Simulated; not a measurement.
# What PBEsol and HSE06 cost for SrCl2

The system is a periodic cell of composition SrCl2. A run at the HSE06 level (96 atoms, 1×1×1 shifted k mesh) took 1.9 min, on one NVIDIA GB300 GPU and 8 threads of an Arm Neoverse V2. Every run below took under five minutes.

Cell: 96 atoms, space group Fm-3m, edges of 13.816 Å, angles of 90°, 27.47 Å³ per atom. Single points with forces, populations and analysis of states, computed with an electronic-structure code. Settings: a 1×1×1 shifted k mesh; no spin polarisation; symmetry off. Hardware for each run: one NVIDIA GB300 GPU and 8 threads of an Arm Neoverse V2.

| Method | Basis | Gap (eV) | Wall time | Notes |
| --- | --- | --- | --- | --- |
| PBEsol | PAW, 420 eV | 5.68 | 21 s | also stress |
| r²SCAN | PAW, 500 eV | 6.30 | 32 s |  |
| HSE06 | PAW, 420 eV | 7.16 | 1.9 min |  |

No ratio to PBEsol is drawn for r²SCAN or HSE06, since the runs differ in settings. The gap is 1.48 eV wider with HSE06 than with PBEsol.

The HSE06 run was launched with `dft run in.yaml --threads 8 --pin off --max-ram 118750MiB --runs-dir r --events-out ev --progress --plain --backend cuda --devices 0,`.

Each time is the wall time of a single run on a host shared with other jobs, which makes it rough. Other jobs may have used the GPU too. The program was a development build of December 2026, and later builds may differ in speed. Gaps are read on the k mesh, which can miss the band edges. Results belong to these settings; their convergence is not shown here.
